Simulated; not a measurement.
# The cost of calculations on C127NH

The system is a supercell of composition C127NH with a charge of −1 per cell. A run at the HSE06 level (129 atoms, 1×1×1 shifted k mesh) finished in 45 s, on one NVIDIA H100 GPU and 4 threads of an AMD EPYC 7R13 (Zen 3), building on an earlier run. Every run below took under a minute.

Cell: 129 atoms, edges of 10.102 Å, angles of 60°, 5.65 Å³ per atom. Single points with forces, computed with an electronic-structure code. Settings: spin-polarised; total moment held. Each run used one NVIDIA H100 GPU and 4 threads of an AMD EPYC 7R13 (Zen 3).
- PBE (plane waves to 420 eV with PAW (an earlier set); 2×2×2 shifted mesh; started from an earlier run; also populations, field gradients and analysis of states): 20 s; no gap, largest force 0.372 eV/Å, net moment 1.00 μB
- r²SCAN (plane waves to 500 eV with PAW (an earlier set); 2×2×2 shifted mesh): 7.2 s; no gap, largest force 0.851 eV/Å, net moment 1.00 μB
- HSE06 (plane waves to 420 eV with PAW (an earlier set); 1×1×1 shifted mesh; started from an earlier run; also populations, field gradients and analysis of states): 45 s; gap 0.37 eV, largest force 0.816 eV/Å, net moment 1.00 μB

No ratio to PBE is drawn for r²SCAN or HSE06, since the runs differ in settings. At one k point in this cell, the results of HSE06 may be off.

Each time is the wall time of a single run on a host shared with other jobs, which makes it rough. Other jobs may have used the GPU too. The times of the program are those of a development build of December 2026. With spin, its times can include a search for a lower state. Gaps lie between the cell's highest filled and lowest empty level on the k mesh. The 1×1×1 mesh is coarse, and a denser one would cost more. The results hold for the settings shown, and need not be converged.
